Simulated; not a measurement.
How long does CCSD(T) take for CH6AlFOSi?

CH6AlFOSi (SMILES C[SiH](F)[O][AlH2]) has 11 atoms, and is taken here as neutral and with spin multiplicity 1. A run at the CCSD(T)/def2-TZVPP level (261 basis functions) needed 2.0 min, on 4 threads of an Arm Neoverse V2. Every run below took under five minutes.

Neighbour distances include: Si–F 1.60 Å, Si–O 1.61 Å, Al–O 1.69 Å, Si–C 1.85 Å. Single points, run with an electronic-structure code. Hardware for each run: 4 threads of an Arm Neoverse V2.

Method     Basis                       Energy (hartree)  Correlation energy (hartree)  HOMO–LUMO gap (eV)  Dipole (D)  Wall time  Notes
PBE-D4     def2-TZVPP (261 functions)  −748.46969        –                             5.13                1.48        2.0 s      also forces
r²SCAN-D4  def2-TZVPP (261 functions)  −748.84242        –                             5.84                1.51        3.8 s      also forces
PBE0-D4    def2-TZVPP (261 functions)  −748.53367        –                             7.23                –           2.4 s
ωB97M-V    def2-TZVPP (261 functions)  −748.88655        –                             11.04               1.52        9.5 s      also forces
ωB97X-V    def2-TZVPP (261 functions)  −748.84138        –                             11.56               –           7.0 s
B2PLYP     def2-TZVPP (261 functions)  −748.62478        –                             –                   –           4.2 s      13 frozen orbitals
MP2        def2-QZVPP (491 functions)  −747.78228        −0.92970                      –                   –           16 s       13 frozen orbitals
CCSD(T)    def2-TZVPP (261 functions)  −747.75178        −0.92708                      –                   –           2.0 min    13 frozen orbitals

At the same numerical settings on the same kind of machine, r²SCAN-D4/def2-TZVPP took about 1.8 times as long as PBE-D4/def2-TZVPP, and ωB97M-V/def2-TZVPP about 4.6 times. No ratio to PBE-D4/def2-TZVPP is drawn for the other higher levels, since the runs differ in settings.

The CCSD(T)/def2-TZVPP run was launched with:
    dft run in.yaml --threads 4 --pin off --events-out ev --progress --plain --max-ram 10444MiB

Each time is the wall time of a single run on a shared host, where other jobs can slow it. The times of the program are those of a development build of December 2026. Unless noted, its times include a search for a lower state from other starts. Results belong to these settings; their convergence is not shown here.
